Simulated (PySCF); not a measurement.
# C4H5NO2S at 2 levels of theory: results, times and hardware

C4H5NO2S (SMILES CS(=O)c1cnoc1) has 13 atoms, and is taken here as neutral and with spin multiplicity 1. An NMR calculation at the ωB97X/6-31G* level (126 basis functions) took 15 s in PySCF, on 1 thread of an Arm Neoverse V2. Every run below took under a minute.

Neighbour distances include: S–O 1.46 Å, C–S 1.81 to 1.85 Å, N–O 1.35 Å, C–O 1.33 Å. NMR calculation with field gradients, computed with PySCF 2.14.0 (with in-house routines). Settings: 6-31G* (126 functions); density fitting. ωB97X took 15 s on 1 thread of an Arm Neoverse V2. Result: mean C shielding 80.5 ppm, mean H shielding 27.86 ppm, HOMO–LUMO gap 10.94 eV.

The geometry is the same as above. TDDFT calculation with polarisability, run with PySCF 2.14.0 (with in-house routines). Settings: MINI (49 functions); density fitting. B97-D (1 singlet) took 6.0 s on 1 thread of an Arm Neoverse V2. Result: lowest singlet excitation 2.76 eV, HOMO–LUMO gap 2.69 eV.

Times are wall-clock times, each measured once on a host shared with other jobs, which makes it rough. Results belong to these settings; their convergence is not shown here.
